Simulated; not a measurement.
What PBE and CCSD(T) cost for C3H10SSn

C3H10SSn has 15 atoms, and is taken here with a charge of +1 and with spin multiplicity 2. A run at the CCSD(T)/def2-SVP level (136 basis functions) needed 15 s, on one NVIDIA H100 GPU and 2 threads of an AMD EPYC 7R13 (Zen 3), building on an earlier run. Every run below took under a minute.

Neighbour distances: Sn–S 2.47 Å, Sn–C 2.17 Å, S–H 1.36 Å, C–H 1.11 Å. Single points, computed with an electronic-structure code. Settings: unrestricted; no search from other starts; core potential.

Method      Basis                      Energy (hartree)  Correlation energy (hartree)  Wall time  Hardware                                            Notes
PBE-D4      def2-TZVP (240 functions)  −732.26730        –                             9.5 s      2 threads, AMD EPYC 7R13 (Zen 3)                    started from an earlier run
PBE0-D4     def2-TZVP (240 functions)  −732.32415        –                             19 s       2 threads, AMD EPYC 7R13 (Zen 3)
r²SCANh-D4  def2-TZVP (240 functions)  −732.56351        –                             25 s       2 threads, AMD EPYC 7R13 (Zen 3)                    started from an earlier run
CCSD(T)     def2-SVP (136 functions)   −730.58432        −0.76190                      15 s       1 × NVIDIA H100 + 2 threads, AMD EPYC 7R13 (Zen 3)  12 frozen orbitals; started from an earlier run

No ratio to PBE-D4/def2-TZVP is drawn for PBE0-D4/def2-TZVP, r²SCANh-D4/def2-TZVP or CCSD(T)/def2-SVP, because of different hardware or settings or a start from an earlier run. A busy host probably lengthened the run of CCSD(T)/def2-SVP.

The CCSD(T)/def2-SVP run was launched with:
    dft run in.yaml --threads 2 --pin off --events-out ev --progress --plain --max-ram 32768MiB --backend cuda --devices 0, --max-vram 18GiB

Times are wall-clock times, each measured once on a shared host, where other jobs can slow it. Other jobs may have used the GPU too. The times of the program are those of a development build of December 2026. Results belong to these settings; their convergence is not shown here.
